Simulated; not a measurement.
# The cost of calculations on BGeSiH7O

BGeSiH7O has 11 atoms, and is taken here as neutral and with spin multiplicity 1. A run at the r²SCAN-D4/def2-SVP level (113 basis functions) finished in 1.6 s, on 2 threads of an Intel Xeon 6975P-C (Granite Rapids). Every run below took under ten seconds.

Neighbour distances include: Ge–O 2.00 Å, B–Ge 2.51 Å, Si–O 1.63 Å, B–O 1.53 Å. Single points, computed with an electronic-structure code. Each one ran with 2 threads of an Intel Xeon 6975P-C (Granite Rapids).
- r²SCAN-D4 (def2-SVP, 113 functions; no search from other starts): 1.6 s; energy −2470.27013 hartree, HOMO–LUMO gap 3.92 eV
- HF (STO-3G, 44 functions): 0.22 s; energy −2439.65990 hartree

No ratio is drawn from the two times, since the runs differ in settings.

The r²SCAN-D4/def2-SVP run was launched with `dft run input.yaml --threads 2 --pin off --max-ram 4350MiB --events-out events.jsonl --progress --plain --runs-dir runs`.

Times are wall-clock times, each measured once on a shared host, where other jobs can slow it. The times of the program are those of a development build of December 2026. Unless noted, its times include a search for a lower state from other starts. Results belong to these settings; their convergence is not shown here.
